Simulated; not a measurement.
How long does CCSD(T) take for C8H6O?

C8H6O (SMILES C#Cc1coc(C=C)c1) has 15 atoms, and is taken here as neutral and with spin multiplicity 1. A run at the CCSD(T)/def2-SVP level (156 basis functions) finished in 58 s, on 2 threads of an Intel Xeon Platinum 8488C (Sapphire Rapids).

Neighbour distances: C–O 1.34 to 1.36 Å, C–C 1.21 to 1.44 Å, C–H 1.07 to 1.09 Å. Single points, run with an electronic-structure code. Hardware for each run: 2 threads of an Intel Xeon Platinum 8488C (Sapphire Rapids).

Method   Basis                       Energy (hartree)  Correlation energy (hartree)  Wall time  Notes
MP2      def2-TZVPP (363 functions)  −382.80336        −1.47112                      20 s       9 frozen orbitals
CCSD(T)  def2-SVP (156 functions)    −382.21314        −1.30865                      58 s       9 frozen orbitals

No cost ratio is given, since the runs differ in settings.

Another geometry was used too. Neighbour distances: C–O 1.34 to 1.36 Å, C–C 1.20 to 1.44 Å, C–H 1.05 to 1.08 Å. Single point, run with an electronic-structure code. Settings: def2-SVP (156 functions); no search from other starts. r²SCAN-D4 took 2.6 s on 2 threads of an Intel Xeon Platinum 8488C (Sapphire Rapids). Result: energy −383.07276 hartree, HOMO–LUMO gap 3.70 eV.

The CCSD(T)/def2-SVP run was launched with:
    dft run input.yaml --threads 2 --pin off --max-ram 5220MiB --events-out events.jsonl --progress --plain --runs-dir runs

Each time is the wall time of a single run on a host shared with other jobs, which makes it rough. The program was a development build of December 2026, and later builds may differ in speed. Unless noted, its times include a search for a lower state from other starts. Results belong to these settings; their convergence is not shown here.
